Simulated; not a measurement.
# C3H6CuF at 2 levels of theory: results, times and hardware

C3H6CuF (SMILES CC[CH+][Cu-][F]) has 11 atoms, and is taken here as neutral and with spin multiplicity 1. A run at the r²SCAN-D4/def2-SVP level (117 basis functions) needed 2.8 s, on 2 threads of an Arm Neoverse V1.

Neighbour distances: Cu–F 1.67 Å, Cu–C 1.82 Å, C–C 1.47 to 1.53 Å, C–H 1.09 to 1.10 Å. Single points, computed with an electronic-structure code. Hardware for each run: 2 threads of an Arm Neoverse V1.
- r²SCAN-D4 (def2-SVP, 117 functions; no search from other starts): 2.8 s; energy −1857.71687 hartree
- HF (STO-3G, 44 functions): 1.5 s; energy −1833.98992 hartree

No ratio is drawn from the two times, since the runs differ in settings.

The r²SCAN-D4/def2-SVP run was launched with `dft run input.yaml --threads 2 --pin off --max-ram 4350MiB --events-out events.jsonl --progress --plain --runs-dir runs`.

Each time is the wall time of a single run on a shared host, where other jobs can slow it. The program was a development build of December 2026, and later builds may differ in speed. Unless noted, its times include a search for a lower state from other starts. The results hold for the settings shown, and need not be converged.
